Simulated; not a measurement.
How long does CCSD(T) take for OsB6?

OsB6 has 7 atoms, and is taken here with a charge of −1 and with spin multiplicity 2. A run at the CCSD(T)/def2-SVPD level (155 basis functions) finished in 4.0 min, on 4 threads of an Intel Xeon at 2.5 GHz, building on an earlier run.

Neighbour distances: Os–B 1.95 to 2.23 Å, B–B 1.64 to 1.77 Å. Single points, computed with an electronic-structure code. Settings: unrestricted; no search from other starts; core potential; started from an earlier run. Hardware for each run: 4 threads of an Intel Xeon at 2.5 GHz.

Method        Basis                       Energy (hartree)  Correlation energy (hartree)  Wall time  Notes
PBE-D4        def2-TZVPD (265 functions)  −239.54957        –                             17 s       also forces
r²SCAN-D4     def2-TZVPD (265 functions)  −239.66394        –                             49 s
CAM-B3LYP-D4  def2-TZVPD (265 functions)  −239.47676        –                             53 s
PBE0-D4       def2-TZVPD (265 functions)  −239.48104        –                             46 s
ωB97X-V       def2-TZVPD (265 functions)  −239.56808        –                             2.6 min
PBE-QIDH      def2-TZVPD (265 functions)  −239.29299        –                             89 s       6 frozen orbitals
MP2           def2-TZVPD (265 functions)  −238.83225        −1.11039                      53 s       6 frozen orbitals
CCSD(T)       def2-SVPD (155 functions)   −238.57515        −1.02495                      4.0 min    6 frozen orbitals

No ratio to PBE-D4/def2-TZVPD is drawn for the higher levels, since the runs differ in settings. ⟨S²⟩ of the unrestricted determinant reaches 2.35, against 0.75 for a pure spin state. The T1 diagnostic reaches 0.077, so coupled cluster is less dependable here than usual.

The CCSD(T)/def2-SVPD run was launched with:
    dft run in.yaml --threads 4 --pin off --events-out ev --progress --plain --max-ram 4787MiB

Times are wall-clock times, each measured once on a host shared with other jobs, which makes it rough. The program was a development build of December 2026, and later builds may differ in speed. The results hold for the settings shown, and need not be converged.
